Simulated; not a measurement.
# The cost of calculations on GeH3Br

GeH3Br has 5 atoms, and is taken here as neutral and with spin multiplicity 1. A run at the CCSD(T)/def2-TZVPP level (138 basis functions) needed 8.0 s, on 2 threads of an Intel Xeon 6975P-C (Granite Rapids). Every run below took under ten seconds.

Neighbour distances: Ge–Br 2.76 Å, Br–H 1.43 Å, Ge–H 1.59 Å. Single points, run with an electronic-structure code. Each run used 2 threads of an Intel Xeon 6975P-C (Granite Rapids).

| Method | Basis | Energy (hartree) | Correlation energy (hartree) | HOMO–LUMO gap (eV) | Wall time | Notes |
| --- | --- | --- | --- | --- | --- | --- |
| LDA | def2-TZVPP (138 functions) | −4646.16256 | – | – | 0.45 s |  |
| PBE-D4 | def2-TZVPP (138 functions) | −4652.20910 | – | – | 0.70 s |  |
| B97M-V | def2-TZVPP (138 functions) | −4652.06181 | – | – | 2.7 s |  |
| r²SCAN-D4 | def2-TZVPP (138 functions) | −4652.88468 | – | – | 1.4 s |  |
| HF | STO-3G (39 functions) | −4598.06627 | – | – | 0.15 s |  |
| B3LYP-D4 | def2-TZVPP (138 functions) | −4653.00089 | – | – | 1.1 s |  |
| PBE0-D4 | def2-TZVPP (138 functions) | −4652.35132 | – | 4.76 | 1.1 s |  |
| ωB97M-V | def2-TZVPP (138 functions) | −4652.64209 | – | – | 3.6 s |  |
| PBE-QIDH | def2-TZVPP (138 functions) | −4651.70740 | – | – | 1.9 s | 18 frozen orbitals |
| MP2 | def2-QZVPP (268 functions) | −4650.69399 | −1.12389 | – | 7.5 s | 18 frozen orbitals |
| RPA@PBE | def2-TZVPP (138 functions) | −4650.29069 | −0.85622 | – | 1.5 s | 18 frozen orbitals |
| CCSD(T) | def2-TZVPP (138 functions) | −4650.05914 | −0.58113 | – | 8.0 s | 18 frozen orbitals |

At the same numerical settings on the same kind of machine, PBE-QIDH/def2-TZVPP took about 0.70 times as long as B97M-V/def2-TZVPP, RPA@PBE/def2-TZVPP about 0.55 times and CCSD(T)/def2-TZVPP about 3.0 times. A ratio under one can come from fewer iterations or a quieter host. No ratio to B97M-V/def2-TZVPP is drawn for MP2/def2-QZVPP, since the runs differ in settings.

The CCSD(T)/def2-TZVPP run was launched with `dft run in.yaml --threads 2 --pin off --events-out ev --progress --plain --max-ram 4352MiB`.

Each time is the wall time of a single run on a host shared with other jobs, which makes it rough. The times of the program are those of a development build of December 2026. Unless noted, its times include a search for a lower state from other starts. The results hold for the settings shown, and need not be converged.
